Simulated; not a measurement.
# How long does r²SCAN take for C3H7LiSn?

C3H7LiSn has 12 atoms, and is taken here as neutral and with spin multiplicity 1. A run at the r²SCAN-D4/def2-SVP level (112 basis functions) took 3.3 s, on 2 threads of an Arm Neoverse V1. Every run below took under ten seconds.

Neighbour distances include: Sn–C 2.21 Å, C–C 1.34 to 1.49 Å, Li–C 2.18 to 2.40 Å, Sn–H 1.83 Å. Single points, run with an electronic-structure code. Each run used 2 threads of an Arm Neoverse V1.
- r²SCAN-D4 (def2-SVP, 112 functions; no search from other starts; core potential): 3.3 s; energy −340.14965 hartree
- HF (STO-3G, 54 functions): 0.52 s; energy −6086.82094 hartree

No cost ratio is given, since the runs differ in settings.

The r²SCAN-D4/def2-SVP run was launched with `dft run input.yaml --threads 2 --pin off --max-ram 4350MiB --events-out events.jsonl --progress --plain --runs-dir runs`.

Times are wall-clock times, each measured once on a shared host, where other jobs can slow it. The times of the program are those of a development build of December 2026. Unless noted, its times include a search for a lower state from other starts. The results hold for the settings shown, and need not be converged.
